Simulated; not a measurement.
# Timings for C3H4ClGeNO: r²SCAN, CCSD(T) and more

C3H4ClGeNO (SMILES Clc1cn[c]([GeH3])o1) has 11 atoms, and is taken here as neutral and with spin multiplicity 1. A run at the CCSD(T)/def2-SVP level (140 basis functions) needed 88 s, on 2 threads of an Intel Xeon at 2.5 GHz (Skylake/Cascade Lake). Every run below took under five minutes.

Neighbour distances include: Ge–C 1.96 Å, C–Cl 1.70 Å, C–O 1.35 to 1.37 Å, C–N 1.30 to 1.38 Å. Single points, computed with an electronic-structure code. Hardware for each run: 2 threads of an Intel Xeon at 2.5 GHz (Skylake/Cascade Lake).

| Method | Basis | Energy (hartree) | Correlation energy (hartree) | Wall time | Notes |
| --- | --- | --- | --- | --- | --- |
| MP2 | def2-TZVPP (301 functions) | −2781.51780 | −1.34439 | 44 s | 19 frozen orbitals |
| CCSD(T) | def2-SVP (140 functions) | −2780.63495 | −1.16911 | 88 s | 19 frozen orbitals |

No ratio is drawn from the two times, since the runs differ in settings.

Another geometry was used too. Neighbour distances include: Ge–C 1.93 Å, C–Cl 1.70 Å, C–O 1.35 Å, C–N 1.30 to 1.36 Å. Single point, run with an electronic-structure code. Settings: def2-SVP (140 functions); no search from other starts. r²SCAN-D4 took 6.3 s on 2 threads of an Intel Xeon at 2.5 GHz (Skylake/Cascade Lake). Result: energy −2783.11298 hartree, HOMO–LUMO gap 4.82 eV.

The CCSD(T)/def2-SVP run was launched with `dft run input.yaml --threads 2 --pin off --max-ram 5220MiB --events-out events.jsonl --progress --plain --runs-dir runs`.

Times are wall-clock times, each measured once on a shared host, where other jobs can slow it. The program was a development build of December 2026, and later builds may differ in speed. Unless noted, its times include a search for a lower state from other starts. Results belong to these settings; their convergence is not shown here.
